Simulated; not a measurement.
# The cost of calculations on SiN2H

SiN2H has 4 atoms, and is taken here as neutral and with spin multiplicity 6, which need not be its ground state. A run at the CCSD(T)/def2-QZVPP level (214 basis functions) finished in 54 s, on 4 threads of an Arm Neoverse V1.

Neighbour distances: Si–N 1.70 Å, Si–H 1.48 Å. Single points, computed with an electronic-structure code. Settings: unrestricted.

| Method | Basis | Energy (hartree) | Correlation energy (hartree) | Dipole (D) | Wall time | Hardware | Notes |
| --- | --- | --- | --- | --- | --- | --- | --- |
| PBE | cc-pVDZ (51 functions) | −398.96016 | – | – | 2.3 s | 1 thread, AMD EPYC 7B13 (Zen 3) |  |
| B97M-V | cc-pVDZ (51 functions) | −399.14905 | – | – | 14 s | 1 thread, AMD EPYC 7B13 (Zen 3) |  |
| r²SCAN | cc-pVDZ (51 functions) | −399.16431 | – | 0.76 | 5.5 s | 1 thread, AMD EPYC 7B13 (Zen 3) | also forces |
| HF | cc-pVDZ (51 functions) | −398.18319 | – | – | 2.4 s | 1 thread, AMD EPYC 7B13 (Zen 3) |  |
| B3LYP | cc-pVDZ (51 functions) | −399.25735 | – | – | 1.5 s | 1 thread, AMD EPYC 7B13 (Zen 3) |  |
| BHLYP | cc-pVDZ (51 functions) | −399.19893 | – | – | 1.4 s | 1 thread, AMD EPYC 7B13 (Zen 3) |  |
| ωB97M-V | cc-pVDZ (51 functions) | −399.18392 | – | 0.70 | 6.0 s | 1 thread, AMD EPYC 7B13 (Zen 3) | also forces |
| B2PLYP | cc-pVDZ (51 functions) | −399.01092 | – | – | 1.7 s | 1 thread, AMD EPYC 7B13 (Zen 3) | 7 frozen orbitals |
| RPA@PBE | cc-pVDZ (51 functions) | −398.66252 | −0.52454 | – | 3.9 s | 1 thread, AMD EPYC 7B13 (Zen 3) | 7 frozen orbitals |
| CCSD(T) | cc-pVDZ (51 functions) | −398.49936 | −0.31617 | – | 10 s | 1 thread, AMD EPYC 7B13 (Zen 3) | 7 frozen orbitals; also forces |
| CCSD(T) | def2-TZVPP (118 functions) | −398.63998 | −0.39999 | – | 9.0 s | 1 × NVIDIA H100 + 2 threads, AMD EPYC 7R13 (Zen 3) | 7 frozen orbitals |
| CCSD(T) | def2-QZVPP (214 functions) | −398.68136 | −0.42708 | – | 54 s | 4 threads, Arm Neoverse V1 | 7 frozen orbitals |
| CCSDT | STO-3G (20 functions) | −393.53649 | −0.07097 | – | 2.3 s | 1 thread, AMD EPYC 7B13 (Zen 3) | 7 frozen orbitals |
| CCSDT(Q) | cc-pVDZ (51 functions) | −398.50184 | −0.31865 | – | 77 s | 1 thread, AMD EPYC 7B13 (Zen 3) | 7 frozen orbitals |

No ratio to PBE/cc-pVDZ is drawn for the higher levels, because of different hardware or settings or searches for a lower state. CCSDT(Q)/cc-pVDZ lies 2.48 millihartree below CCSD(T)/cc-pVDZ.

The CCSD(T)/def2-QZVPP run was launched with `dft run in.yaml --threads 4 --pin off --events-out ev --progress --plain --max-ram 9574MiB`.

Times are wall-clock times, each measured once on a host shared with other jobs, which makes it rough. Other jobs may have used the GPU too. The program was a development build of December 2026, and later builds may differ in speed. Unless noted, its times include a search for a lower state from other starts. The results hold for the settings shown, and need not be converged.
